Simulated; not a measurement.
Timings for BGeSiH4F: PBE, MP2 and more

BGeSiH4F has 8 atoms, and is taken here with a charge of −1 and with spin multiplicity 2. A run at the MP2/def2-SVP level (98 basis functions) took 3.6 s, on 1 thread of an Intel Xeon Platinum 8259CL (Cascade Lake). Every run below took under a minute.

Neighbour distances include: B–Ge 1.97 Å, Si–F 1.68 Å, B–Si 1.91 Å, Ge–H 1.56 to 1.57 Å. Single points, run with an electronic-structure code. Settings: def2-SVP (98 functions); unrestricted. Each run used 1 thread of an Intel Xeon Platinum 8259CL (Cascade Lake).

Method   Energy (hartree)  Correlation energy (hartree)  Wall time  Notes
PBE      −2492.56351       –                             5.7 s
HF       −2490.30184       –                             3.3 s
B3LYP    −2493.23881       –                             8.1 s
ωB97M-V  −2492.97472       –                             28 s
MP2      −2490.88992       −0.58808                      3.6 s      16 frozen orbitals

No ratio to PBE is drawn for B3LYP, ωB97M-V or MP2, because of searches for a lower state. ⟨S²⟩ of the unrestricted determinant reaches 1.11, against 0.75 for a pure spin state.

The MP2 run was launched with:
    dft run in.yaml --threads 1 --pin off --max-ram 3480MiB --events-out events.jsonl --progress --plain --runs-dir runs

Each time is the wall time of a single run on a host shared with other jobs, which makes it rough. The times of the program are those of a development build of December 2026. Unless noted, its times include a search for a lower state from other starts. The results hold for the settings shown, and need not be converged.
